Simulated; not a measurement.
C3H9BSi at 11 levels of theory: results, times and hardware

C3H9BSi (SMILES BC(=C)C[SiH3]) has 14 atoms, and is taken here as neutral and with spin multiplicity 1. A run at the CCSD(T)/def2-TZVPP level (292 basis functions) finished in 2.5 min, on 4 threads of an Intel Xeon 6975P-C (Granite Rapids).

Neighbour distances include: Si–C 1.88 Å, C–C 1.34 to 1.50 Å, B–C 1.54 Å, Si–H 1.49 Å. Single points, computed with an electronic-structure code. Each run used 4 threads of an Intel Xeon 6975P-C (Granite Rapids).

Method      Basis                       Energy (hartree)  Correlation energy (hartree)  HOMO–LUMO gap (eV)  Dipole (D)  Wall time  Notes
BLYP-D4     def2-TZVPP (292 functions)  −434.02390        –                             3.60                –           1.7 s
revPBE-D4   def2-TZVPP (292 functions)  −434.01416        –                             3.64                –           1.4 s
B97M-V      def2-TZVPP (292 functions)  −434.03078        –                             4.03                –           4.7 s
r²SCAN-D4   def2-TZVPP (292 functions)  −433.96697        –                             4.00                1.32        2.9 s      also forces
HSE06-D4    def2-TZVPP (292 functions)  −433.76726        –                             4.80                –           2.1 s
PBE0-D4     def2-TZVPP (292 functions)  −433.78431        –                             5.58                –           2.1 s
r²SCAN0-D4  def2-TZVPP (292 functions)  −433.95406        –                             5.83                –           2.9 s
PBE-QIDH    def2-TZVPP (292 functions)  −433.66940        –                             –                   –           4.2 s      9 frozen orbitals
MP2         def2-QZVPP (568 functions)  −433.27360        −0.77330                      –                   –           35 s       9 frozen orbitals
RPA@PBE     def2-TZVPP (292 functions)  −433.72153        −1.29179                      –                   –           6.5 s      9 frozen orbitals
CCSD(T)     def2-TZVPP (292 functions)  −433.30555        −0.82091                      –                   –           2.5 min    9 frozen orbitals

On like hardware and at like settings, PBE-QIDH/def2-TZVPP took about 2.4 times as long as BLYP-D4/def2-TZVPP, RPA@PBE/def2-TZVPP about 3.8 times and CCSD(T)/def2-TZVPP about 89 times. No ratio to BLYP-D4/def2-TZVPP is drawn for r²SCAN-D4/def2-TZVPP or MP2/def2-QZVPP, since the runs differ in settings.

The CCSD(T)/def2-TZVPP run was launched with:
    dft run in.yaml --threads 4 --pin off --events-out ev --progress --plain --max-ram 10444MiB

Times are wall-clock times, each measured once on a host shared with other jobs, which makes it rough. The program was a development build of December 2026, and later builds may differ in speed. Unless noted, its times include a search for a lower state from other starts. The results hold for the settings shown, and need not be converged.
